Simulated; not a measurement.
How long does PBE0 take for C5H11CuSSe?

C5H11CuSSe has 19 atoms, and is taken here with a charge of +1 and with spin multiplicity 2. A run at the PBE0-D4/def2-SVP level (206 basis functions) took 14 s, on 4 threads of an Arm Neoverse V2. Every run below took under a minute.

Neighbour distances include: Cu–Se 2.25 Å, Cu–S 2.21 Å, C–Se 1.99 Å, C–S 1.86 to 1.88 Å. Single points, run with an electronic-structure code. Settings: def2-SVP (206 functions); unrestricted; no search from other starts. Each run used 4 threads of an Arm Neoverse V2.

Method     Energy (hartree)  Wall time  Notes
PBE-D4     −4635.40161       7.5 s      started from an earlier run
r²SCAN-D4  −4636.27588       17 s       started from an earlier run
PBE0-D4    −4635.54680       14 s

No ratio to PBE-D4 is drawn for r²SCAN-D4 or PBE0-D4, because of different settings or a start from an earlier run.

The PBE0-D4 run was launched with:
    dft run in.yaml --threads 4 --pin off --events-out ev --progress --plain --max-ram 4787MiB

Times are wall-clock times, each measured once on a host shared with other jobs, which makes it rough. The program was a development build of December 2026, and later builds may differ in speed. Results belong to these settings; their convergence is not shown here.
